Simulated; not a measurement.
# Li6Ti2O7 at 2 levels of theory: results, times and hardware

The system is a periodic cell of composition Li6Ti2O7. A run at the r²SCAN level (30 atoms, 4×4×3 k mesh) took 2.3 min, on 1 thread of an Arm Neoverse V1. Every run below took under five minutes.

Cell: 30 atoms, space group C2/c, edges of 5.735, 5.735 and 9.639 Å, angles of 99.6°, 99.6° and 59.8°, 8.96 Å³ per atom. Single points with forces, stress, populations and field gradients, run with an electronic-structure code. Settings: a 4×4×3 k mesh; no spin polarisation. Each one ran with 1 thread of an Arm Neoverse V1.

| Method | Basis | Gap (eV) | Pressure (GPa) | Largest force (eV/Å) | Wall time | Notes |
| --- | --- | --- | --- | --- | --- | --- |
| PBE | PAW, 420 eV | 3.05 | 3.8 | 0.114 | 67 s |  |
| r²SCAN | PAW, 500 eV | 3.44 | −0.1 | 0.196 | 2.3 min | also fields on a grid |

No cost ratio is given, since the runs differ in settings.

The r²SCAN run was launched with `dft run input.yaml --threads 1 --pin off --max-ram 2560MiB --backend cpu --events-out ev --progress --plain --runs-dir out`.

Each time is the wall time of a single run on a host shared with other jobs, which makes it rough. The program was a development build of December 2026, and later builds may differ in speed. Gaps are read on the k mesh, which can miss the band edges. The results hold for the settings shown, and need not be converged.
